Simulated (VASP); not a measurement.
# B4N3: results and run times by method

The system is a crystal of composition B4N3. A run at the r²SCAN level (7 atoms, 12×12×6 k mesh) took 23 min in VASP, with 1 MPI rank on an AMD EPYC (Zen 5).

Cell: 7 atoms, space group P-62m, edges of 4.343, 4.343 and 6.210 Å, angles of 90°, 90° and 120°, 14.49 Å³ per atom. Single points with forces, stress and populations, run with VASP 6.6.1. Settings: a 12×12×6 k mesh; spin-polarised.

| Method | Basis | Gap (eV) | Pressure (GPa) | Largest force (eV/Å) | Net moment (μB) | Wall time | Hardware |
| --- | --- | --- | --- | --- | --- | --- | --- |
| PBE | PAW (B, N), 520 eV | none | 0.0 | 0.001 | 1.00 | 6.7 min | 1 MPI rank, Intel Xeon Platinum 8488C (Sapphire Rapids) |
| r²SCAN | PAW (B, N), 660 eV | none | −1.8 | 0.025 | 1.00 | 23 min | 1 MPI rank, AMD EPYC (Zen 5) |

No ratio is drawn from the two times, since the runs differ in hardware and settings. The time of r²SCAN includes a first step with PBE, which took 5.4 min.

Each step of the r²SCAN run was launched with `mpirun -np 1 vasp_std > vasp.out`.

Each time is the wall time of a single run on a host shared with other jobs, which makes it rough. Results belong to these settings; their convergence is not shown here.
